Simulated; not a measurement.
# How long does r²SCAN take for C2H2LiNaSi?

C2H2LiNaSi has 7 atoms, and is taken here as neutral and with spin multiplicity 1. A run at the r²SCAN-D4/def2-SVP level (80 basis functions) took 1.5 s, on 2 threads of an Arm Neoverse V2. Every run below took under ten seconds.

Neighbour distances include: Si–C 1.88 Å, Li–Si 2.44 Å, Na–Li 2.58 Å, C–C 1.33 Å. Single points, run with an electronic-structure code. Each run used 2 threads of an Arm Neoverse V2.

| Method | Basis | Energy (hartree) | Wall time | Notes |
| --- | --- | --- | --- | --- |
| r²SCAN-D4 | def2-SVP (80 functions) | −536.27940 | 1.5 s | no search from other starts |
| HF | STO-3G (35 functions) | −528.68362 | 0.10 s |  |

No cost ratio is given, since the runs differ in settings.

The r²SCAN-D4/def2-SVP run was launched with `dft run input.yaml --threads 2 --pin off --max-ram 4350MiB --events-out events.jsonl --progress --plain --runs-dir runs`.

Times are wall-clock times, each measured once on a shared host, where other jobs can slow it. The program was a development build of December 2026, and later builds may differ in speed. Unless noted, its times include a search for a lower state from other starts. Results belong to these settings; their convergence is not shown here.
